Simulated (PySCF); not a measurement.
# How long does ωB97X take for COTl?

COTl has 3 atoms, and is taken here with a charge of +3 and with spin multiplicity 1. A run at the ωB97X level (54 basis functions) finished in 1.1 s in PySCF, on 2 threads of an Arm Neoverse V2, building on an earlier run. Every run below took under ten seconds.

Neighbour distances: Tl–C 2.29 Å, C–O 1.11 Å. Single points with forces, run with PySCF 2.14.0. Settings: Tl def2-SVP with ECP60, C def2-SVP, O def2-SVP (54 functions); density fitting; started from an earlier run. Hardware for each run: 2 threads of an Arm Neoverse V2.

| Method | Energy (hartree) | HOMO–LUMO gap (eV) | Wall time |
| --- | --- | --- | --- |
| BP86 | −284.08780 | 2.59 | 1.0 s |
| ωB97X | −283.95935 | 9.52 | 1.1 s |

No ratio is drawn from the two times, because of a start from an earlier run.

The ωB97X run was launched with `OMP_NUM_THREADS=2 python run.py`.

Times are wall-clock times, each measured once on a shared host, where other jobs can slow it. The results hold for the settings shown, and need not be converged.
